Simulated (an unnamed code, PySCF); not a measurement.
# The cost of calculations on Si4NH10F

Si4NH10F (SMILES F[Si]([SiH3])([SiH3])N[SiH3]) has 16 atoms, and is taken here as neutral and with spin multiplicity 1. A run at the CCSD(T)/def2-SVP level (150 basis functions) needed 20 s in the unnamed code, on 4 threads of an Arm Neoverse V2.

Neighbour distances include: Si–Si 2.35 to 2.36 Å, Si–F 1.66 Å, Si–N 1.75 to 1.76 Å, Si–H 1.50 to 1.51 Å. Single points, run with the unnamed code. Each run used 4 threads of an Arm Neoverse V2.

| Method | Basis | Energy (hartree) | Correlation energy (hartree) | Wall time | Notes |
| --- | --- | --- | --- | --- | --- |
| MP2 | def2-TZVPP (370 functions) | −1316.62593 | −0.96241 | 9.3 s | 22 frozen orbitals |
| CCSD(T) | def2-SVP (150 functions) | −1315.90910 | −0.86054 | 20 s | 22 frozen orbitals |

No ratio is drawn from the two times, since the runs differ in settings.

Another geometry was used too. Neighbour distances include: Si–Si 2.32 Å, Si–F 1.64 Å, Si–N 1.73 to 1.74 Å, Si–H 1.46 to 1.47 Å. NMR calculation with field gradients and fields on a grid, computed with PySCF 2.14.0 (with in-house routines). Settings: pcSseg-1 (180 functions); density fitting; PBE0. Result: mean H shielding 28.30 ppm, HOMO–LUMO gap 6.01 eV.

Neighbour distances include: Si–Si 2.32 Å, Si–F 1.64 Å, Si–N 1.73 to 1.74 Å, Si–H 1.46 to 1.47 Å. Single point, computed with the unnamed code. Settings: def2-SVP (150 functions); no search from other starts. r²SCAN-D4 took 2.1 s on 4 threads of an Arm Neoverse V2. Result: energy −1317.99193 hartree.

The CCSD(T)/def2-SVP run was launched with `dft run input.yaml --threads 4 --pin off --max-ram 7830MiB --events-out events.jsonl --progress --plain --runs-dir runs`.

Times are wall-clock times, each measured once on a shared host, where other jobs can slow it. The unnamed code was a development build of December 2026, and later builds may differ in speed. Unless noted, its times include a search for a lower state from other starts. Results belong to these settings; their convergence is not shown here.
